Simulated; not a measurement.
Timings for CH3FO2SW: LDA, CCSD(T) and more

CH3FO2SW (SMILES C[O][W](=[O])([F])=[S]) has 9 atoms, and is taken here as neutral and with spin multiplicity 1. A run at the CCSD(T)/def2-TZVPP level (264 basis functions) finished in 11 min, on 4 threads of an Arm Neoverse V1.

Neighbour distances include: W–S 2.13 Å, W–F 1.86 Å, W–O 1.70 to 1.84 Å, C–O 1.41 Å. Single points, computed with an electronic-structure code. Settings: core potential. Hardware for each run: 4 threads of an Arm Neoverse V1.

Method      Basis                       Energy (hartree)  Correlation energy (hartree)  HOMO–LUMO gap (eV)  Dipole (D)  Wall time  Notes
LDA         def2-TZVPP (264 functions)  −752.32249        –                             3.44                –           2.0 s
BLYP-D4     def2-TZVPP (264 functions)  −755.82415        –                             3.44                –           3.4 s
B97M-V      def2-TZVPP (264 functions)  −755.66564        –                             3.94                –           16 s
r²SCAN-D4   def2-TZVPP (264 functions)  −755.73264        –                             3.81                3.94        9.0 s      also forces
HSE06-D4    def2-TZVPP (264 functions)  −755.37208        –                             4.65                –           5.5 s
PBE0-D4     def2-TZVPP (264 functions)  −755.39265        –                             5.43                –           5.5 s
r²SCAN0-D4  def2-TZVPP (264 functions)  −755.60209        –                             5.65                –           9.5 s
PBE-QIDH    def2-TZVPP (264 functions)  −755.16463        –                             –                   –           11 s       9 frozen orbitals
MP2         def2-QZVPP (469 functions)  −754.75864        −1.73237                      –                   –           34 s       9 frozen orbitals
RPA@PBE     def2-TZVPP (264 functions)  −755.21434        −2.31779                      –                   –           10 s       9 frozen orbitals
CCSD(T)     def2-TZVPP (264 functions)  −754.62423        −1.62363                      –                   –           11 min     9 frozen orbitals

With matching settings and hardware, PBE-QIDH/def2-TZVPP took about 5.2 times as long as LDA/def2-TZVPP, RPA@PBE/def2-TZVPP about 5.0 times and CCSD(T)/def2-TZVPP about 340 times. No ratio to LDA/def2-TZVPP is drawn for r²SCAN-D4/def2-TZVPP or MP2/def2-QZVPP, since the runs differ in settings.

The CCSD(T)/def2-TZVPP run was launched with:
    dft run in.yaml --threads 4 --pin off --events-out ev --progress --plain --max-ram 11315MiB

Each time is the wall time of a single run on a shared host, where other jobs can slow it. The program was a development build of December 2026, and later builds may differ in speed. Unless noted, its times include a search for a lower state from other starts. Results belong to these settings; their convergence is not shown here.
